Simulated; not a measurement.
# CH2Al at 15 levels of theory: results, times and hardware

CH2Al has 4 atoms, and is taken here as neutral and with spin multiplicity 4, which need not be its ground state. A run at the CCSDT(Q)/cc-pVTZ level (92 basis functions) finished in 11 s, on one NVIDIA H100 GPU and 2 threads of an AMD EPYC 7R13 (Zen 3).

Neighbour distances: Al–C 1.97 Å, Al–H 1.58 Å. Single points, computed with an electronic-structure code.

| Method | Basis | Energy (hartree) | Correlation energy (hartree) | Wall time | Hardware | Notes |
| --- | --- | --- | --- | --- | --- | --- |
| PBE | cc-pVTZ (92 functions) | −281.33959 | – | 4.1 s | 1 × NVIDIA H100 + 2 threads, AMD EPYC 7R13 (Zen 3) | unrestricted |
| B97M-V | cc-pVTZ (92 functions) | −281.49342 | – | 3.2 s | 1 × NVIDIA H100 + 2 threads, AMD EPYC 7R13 (Zen 3) | unrestricted |
| r²SCAN | cc-pVTZ (92 functions) | −281.49490 | – | 2.5 s | 1 × NVIDIA H100 + 2 threads, AMD EPYC 7R13 (Zen 3) | unrestricted |
| HF | cc-pVTZ (92 functions) | −280.83041 | – | 0.57 s | 1 thread, AMD EPYC 7R13 (Zen 3) | unrestricted |
| B3LYP | cc-pVTZ (92 functions) | −281.56458 | – | 4.9 s | 1 × NVIDIA H100 + 2 threads, AMD EPYC 7R13 (Zen 3) | unrestricted |
| PBE0 | cc-pVTZ (92 functions) | −281.37405 | – | 3.2 s | 1 × NVIDIA H100 + 2 threads, AMD EPYC 7R13 (Zen 3) | unrestricted |
| ωB97M-V | cc-pVTZ (92 functions) | −281.50209 | – | 4.0 s | 1 × NVIDIA H100 + 2 threads, AMD EPYC 7R13 (Zen 3) | unrestricted |
| B2PLYP | cc-pVTZ (92 functions) | −281.38628 | – | 3.3 s | 1 × NVIDIA H100 + 2 threads, AMD EPYC 7R13 (Zen 3) | 6 frozen orbitals; unrestricted |
| RPA@PBE | cc-pVTZ (92 functions) | −281.15472 | −0.34926 | 6.5 s | 1 × NVIDIA H100 + 2 threads, AMD EPYC 7R13 (Zen 3) | 6 frozen orbitals; unrestricted |
| CCSD(T) | cc-pVTZ (92 functions) | −281.02272 | −0.19230 | 7.0 s | 1 × NVIDIA H100 + 2 threads, AMD EPYC 7R13 (Zen 3) | 6 frozen orbitals; unrestricted |
| CCSD(T) | def2-QZVPP (187 functions) | −281.03893 | −0.20126 | 18 s | 4 threads, Intel Xeon Platinum 8175M (Skylake) | 6 frozen orbitals; unrestricted |
| CCSDT(Q) | cc-pVTZ (92 functions) | −281.02402 | −0.19361 | 11 s | 1 × NVIDIA H100 + 2 threads, AMD EPYC 7R13 (Zen 3) | 6 frozen orbitals; unrestricted |
| CCSDTQ | 6-31G (26 functions) | −280.84950 | −0.08892 | 26 s | 1 × NVIDIA H100 + 2 threads, AMD EPYC 7R13 (Zen 3) | 6 frozen orbitals; unrestricted |
| full CI | 6-31G (26 functions) | −280.84946 | – | 15 s | 1 × NVIDIA H100 + 2 threads, AMD EPYC 7R13 (Zen 3) | 6 frozen orbitals; restricted open-shell |

No ratio to PBE/cc-pVTZ is drawn for the higher levels, because of different hardware or settings or searches for a lower state. CCSDT(Q)/cc-pVTZ lies 1.30 millihartree below CCSD(T)/cc-pVTZ.

Another geometry was used too. Neighbour distances: Al–C 1.92 Å, Al–H 1.58 Å. The geometry need not be a minimum. Single points, computed with an electronic-structure code. Settings: 6-31G (26 functions). Each one ran with 1 thread of an Intel Xeon at 2.5 GHz.

| Method | Energy (hartree) | Correlation energy (hartree) | Wall time | Notes |
| --- | --- | --- | --- | --- |
| PBE | −281.27756 | – | 2.3 s | unrestricted |
| MP2 | −280.82787 | −0.06758 | 1.2 s | no frozen orbitals; unrestricted |
| SC-NEVPT2(9,6) | −280.81295 | – | 1.3 s | frozen core; restricted open-shell |

No ratio to PBE is drawn for MP2 or SC-NEVPT2(9,6), because of different settings or searches for a lower state. A busy host probably lengthened the run of PBE.

The CCSDT(Q)/cc-pVTZ run was launched with `dft run in.yaml --threads 2 --pin off --events-out ev --progress --plain --max-ram 24576MiB --backend cuda --devices 0, --max-vram 18GiB`.

Times are wall-clock times, each measured once on a shared host, where other jobs can slow it. Other jobs may have used the GPU too. The program was a development build of December 2026, and later builds may differ in speed. Unless noted, its times include a search for a lower state from other starts. The results hold for the settings shown, and need not be converged.
